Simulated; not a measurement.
# What HF and r²SCAN cost for GeSiHF2

GeSiHF2 has 5 atoms, and is taken here with a charge of −1 and with spin multiplicity 3, which need not be its ground state. A run at the r²SCAN-D4/def2-SVPD level (116 basis functions) needed 2.3 s, on 2 threads of an Intel Xeon 6975P-C (Granite Rapids). Every run below took under ten seconds.

Neighbour distances: Ge–Si 2.68 Å, Ge–F 2.04 Å. No bond of normal length joins GeSiF2 and H, which come within 2.08 Å. Single points, computed with an electronic-structure code. Settings: unrestricted. Each one ran with 2 threads of an Intel Xeon 6975P-C (Granite Rapids).

| Method | Basis | Energy (hartree) | Wall time | Notes |
| --- | --- | --- | --- | --- |
| r²SCAN-D4 | def2-SVPD (116 functions) | −2566.16315 | 2.3 s | no search from other starts |
| HF | STO-3G (38 functions) | −2533.61089 | 1.0 s |  |

No cost ratio is given, since the runs differ in settings. The highest filled level lies above zero in at least one run, where the extra charge is then held only by the finite basis. ⟨S²⟩ of the unrestricted determinant reaches 2.46, against 2.00 for a pure spin state.

The r²SCAN-D4/def2-SVPD run was launched with `dft run input.yaml --threads 2 --pin off --max-ram 4350MiB --events-out events.jsonl --progress --plain --runs-dir runs`.

Times are wall-clock times, each measured once on a host shared with other jobs, which makes it rough. The times of the program are those of a development build of December 2026. Unless noted, its times include a search for a lower state from other starts. The results hold for the settings shown, and need not be converged.
